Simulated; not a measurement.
# Timings for Li3Br4: PBE, RPA@PBE and more

Li3Br4 has 7 atoms, and is taken here as neutral and with spin multiplicity 2. A run at the RPA@PBE/def2-TZVP level (234 basis functions) finished in 18 s, on 4 threads of an Arm Neoverse V1, building on an earlier run. Every run below took under a minute.

Neighbour distances: Br–Br 2.93 Å, Li–Br 2.35 to 2.56 Å. Single points, computed with an electronic-structure code. Settings: def2-TZVP (234 functions); unrestricted; no search from other starts; started from an earlier run. Hardware for each run: 4 threads of an Arm Neoverse V1.

| Method | Energy (hartree) | Correlation energy (hartree) | Dipole (D) | Wall time | Notes |
| --- | --- | --- | --- | --- | --- |
| PBE-D4 | −10317.92061 | – | 1.07 | 10 s | also forces |
| r²SCAN-D4 | −10319.46624 | – | – | 22 s |  |
| LC-ωPBE | −10318.06732 | – | – | 15 s |  |
| PBE0-D4 | −10318.29246 | – | – | 19 s |  |
| MP2 | −10313.59861 | −1.21845 | – | 19 s | 36 frozen orbitals |
| RPA@PBE | −10314.18773 | −1.87250 | – | 18 s | 36 frozen orbitals |

No ratio to PBE-D4 is drawn for the higher levels, since the runs differ in settings.

The RPA@PBE run was launched with `dft run in.yaml --threads 4 --pin off --events-out ev --progress --plain --max-ram 4787MiB`.

Times are wall-clock times, each measured once on a host shared with other jobs, which makes it rough. The times of the program are those of a development build of December 2026. The results hold for the settings shown, and need not be converged.
